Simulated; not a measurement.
# The cost of calculations on BSiH5OF2

BSiH5OF2 has 10 atoms, and is taken here as neutral and with spin multiplicity 1. A run at the CCSD(T)/def2-TZVPP level (236 basis functions) finished in 2.2 min, on 4 threads of an Arm Neoverse V2. Every run below took under five minutes.

Neighbour distances include: B–Si 2.29 Å, B–F 1.34 to 1.35 Å, B–O 1.55 Å, Si–H 1.49 Å. The geometry comes from a search for a transition state. Single points, run with an electronic-structure code. Each run used 4 threads of an Arm Neoverse V2.

| Method | Basis | Energy (hartree) | Correlation energy (hartree) | HOMO–LUMO gap (eV) | Wall time | Notes |
| --- | --- | --- | --- | --- | --- | --- |
| BLYP-D4 | def2-TZVPP (236 functions) | −592.43769 | – | – | 1.8 s |  |
| PBE-D4 | def2-TZVPP (236 functions) | −592.01816 | – | – | 1.8 s |  |
| B97M-V | def2-TZVPP (236 functions) | −592.31406 | – | – | 8.0 s |  |
| r²SCAN-D4 | def2-TZVPP (236 functions) | −592.31600 | – | – | 3.5 s |  |
| HF | STO-3G (34 functions) | −582.79247 | – | – | 0.10 s |  |
| B3LYP-D4 | def2-TZVPP (236 functions) | −592.51196 | – | – | 2.2 s |  |
| PBE0-D4 | def2-TZVPP (236 functions) | −592.04832 | – | 7.27 | 2.5 s |  |
| ωB97M-V | def2-TZVPP (236 functions) | −592.35655 | – | – | 7.5 s |  |
| B2PLYP | def2-TZVPP (236 functions) | −592.16808 | – | – | 4.4 s | 9 frozen orbitals |
| MP2 | def2-QZVPP (448 functions) | −591.57596 | −1.09480 | – | 18 s | 9 frozen orbitals |
| RPA@PBE | def2-TZVPP (236 functions) | −591.98504 | −1.59542 | – | 4.6 s | 9 frozen orbitals |
| CCSD(T) | def2-TZVPP (236 functions) | −591.53051 | −1.07175 | – | 2.2 min | 9 frozen orbitals |

On like hardware and at like settings, B2PLYP/def2-TZVPP took about 2.5 times as long as PBE-D4/def2-TZVPP, RPA@PBE/def2-TZVPP about 2.6 times and CCSD(T)/def2-TZVPP about 76 times. No ratio to PBE-D4/def2-TZVPP is drawn for MP2/def2-QZVPP, since the runs differ in settings.

The CCSD(T)/def2-TZVPP run was launched with `dft run in.yaml --threads 4 --pin off --events-out ev --progress --plain --max-ram 9574MiB`.

Each time is the wall time of a single run on a shared host, where other jobs can slow it. The program was a development build of December 2026, and later builds may differ in speed. Unless noted, its times include a search for a lower state from other starts. The results hold for the settings shown, and need not be converged.
